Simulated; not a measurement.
# C33H30N2S6: results and run times by method

C33H30N2S6 (SMILES Cc1cc(-c2sc(-c3sc(-c4sc(-c5sc(-c6sc(N(C)C)cc6C)cc5C)cc4C)cc3C)cc2C)sc1C#N) has 71 atoms, and is taken here as neutral and with spin multiplicity 3, which need not be its ground state. A run at the PBE0-D4/def2-SVP level (748 basis functions) took 32 s, on one NVIDIA H100 GPU and 4 threads of an AMD EPYC 7R13 (Zen 3). Every run below took under a minute.

Neighbour distances: C–S 1.75 to 1.77 Å, C–N 1.18 to 1.45 Å, C–C 1.40 to 1.50 Å, C–H 1.10 to 1.12 Å. Single points, run with an electronic-structure code. Settings: def2-SVP (748 functions); unrestricted; no search from other starts; density fitting. Hardware for each run: one NVIDIA H100 GPU and 4 threads of an AMD EPYC 7R13 (Zen 3).

| Method | Energy (hartree) | Wall time | Notes |
| --- | --- | --- | --- |
| PBE-D4 | −3769.80049 | 11 s | started from an earlier run |
| PBE0-D4 | −3770.08269 | 32 s |  |

No ratio is drawn from the two times, since the runs differ in settings.

The PBE0-D4 run was launched with `dft run in.yaml --threads 4 --pin off --events-out ev --progress --plain --max-ram 66560MiB --backend cuda --devices 0, --max-vram 37GiB`.

Times are wall-clock times, each measured once on a shared host, where other jobs can slow it. Other jobs may have used the GPU too. The program was a development build of December 2026, and later builds may differ in speed. The results hold for the settings shown, and need not be converged.
